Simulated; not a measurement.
AlGe2: results and run times by method

AlGe2 has 3 atoms, and is taken here with a charge of +1 and with spin multiplicity 3, which need not be its ground state. A run at the CCSD(T)/cc-pVTZ level (120 basis functions) took 22 s, on one NVIDIA H100 GPU and 2 threads of an AMD EPYC 7R13 (Zen 3).

Neighbour distances: Ge–Ge 2.37 Å, Al–Ge 2.52 Å. Single points, computed with an electronic-structure code. Settings: cc-pVTZ (120 functions); unrestricted.

Method   Energy (hartree)  Correlation energy (hartree)  Wall time  Hardware                                            Notes
LDA      −4388.84833       –                             4.2 s      1 × NVIDIA H100 + 2 threads, AMD EPYC 7R13 (Zen 3)
PBE      −4395.45033       –                             5.0 s      1 × NVIDIA H100 + 2 threads, AMD EPYC 7R13 (Zen 3)
r²SCAN   −4396.15557       –                             15 s       1 × NVIDIA H100 + 2 threads, AMD EPYC 7R13 (Zen 3)
HF       −4392.45211       –                             48 s       1 thread, AMD EPYC 7R13 (Zen 3)
B3LYP    −4396.31274       –                             3.6 s      1 × NVIDIA H100 + 2 threads, AMD EPYC 7R13 (Zen 3)
PBE0     −4395.56717       –                             3.3 s      1 × NVIDIA H100 + 2 threads, AMD EPYC 7R13 (Zen 3)
ωB97M-V  −4395.95878       –                             4.2 s      1 × NVIDIA H100 + 2 threads, AMD EPYC 7R13 (Zen 3)
B2PLYP   −4395.26682       –                             7.0 s      1 × NVIDIA H100 + 2 threads, AMD EPYC 7R13 (Zen 3)  33 frozen orbitals
RPA@PBE  −4392.80589       −0.40952                      5.5 s      1 × NVIDIA H100 + 2 threads, AMD EPYC 7R13 (Zen 3)  33 frozen orbitals
CCSD(T)  −4392.69875       −0.24922                      22 s       1 × NVIDIA H100 + 2 threads, AMD EPYC 7R13 (Zen 3)  33 frozen orbitals

No ratio to PBE is drawn for the higher levels, because of searches for a lower state. Some correlated runs don't start from the lowest Hartree–Fock determinant. ⟨S²⟩ of the unrestricted determinant reaches 2.83, against 2.00 for a pure spin state. The T1 diagnostic reaches 0.095, so coupled cluster is less dependable here than usual.

The CCSD(T) run was launched with:
    dft run in.yaml --threads 2 --pin off --events-out ev --progress --plain --max-ram 16896MiB --backend cuda --devices 0, --max-vram 18GiB

Each time is the wall time of a single run on a shared host, where other jobs can slow it. Other jobs may have used the GPU too. The times of the program are those of a development build of December 2026. Unless noted, its times include a search for a lower state from other starts. The results hold for the settings shown, and need not be converged.
